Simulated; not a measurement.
# C2H9BSi at 2 levels of theory: results, times and hardware

C2H9BSi (SMILES BC[SiH2]C) has 13 atoms, and is taken here as neutral and with spin multiplicity 3, which need not be its ground state. A run at the PBE0-D3(BJ)/aug-cc-pVDZ level (177 basis functions) finished in 36 s, on 4 threads of an Arm Neoverse V2. Every run below took under a minute.

Neighbour distances include: Si–C 1.87 to 1.90 Å, B–C 1.53 Å, Si–H 1.49 Å, C–H 1.09 Å. Single point with forces, run with an electronic-structure code. Settings: def2-mTZVPP (129 functions); unrestricted. ωB97 took 22 s on 4 threads of an Arm Neoverse V2. Result: energy −395.75572 hartree, dipole 0.49 D.

Another geometry was used too. Neighbour distances include: Si–C 2.09 to 2.13 Å, B–C 1.71 Å, Si–H 1.67 Å, C–H 1.22 to 1.23 Å. The geometry need not be a minimum. Single point with forces, run with an electronic-structure code. Settings: aug-cc-pVDZ (177 functions); unrestricted. PBE0-D3(BJ) took 36 s on 4 threads of an Arm Neoverse V2. Result: energy −395.44191 hartree, dipole 4.75 D.

The PBE0-D3(BJ)/aug-cc-pVDZ run was launched with `dft run in.yaml --threads 4 --pin off --events-out ev --progress --plain --max-ram 10444MiB`.

Times are wall-clock times, each measured once on a shared host, where other jobs can slow it. The times of the program are those of a development build of December 2026. Unless noted, its times include a search for a lower state from other starts. The results hold for the settings shown, and need not be converged.
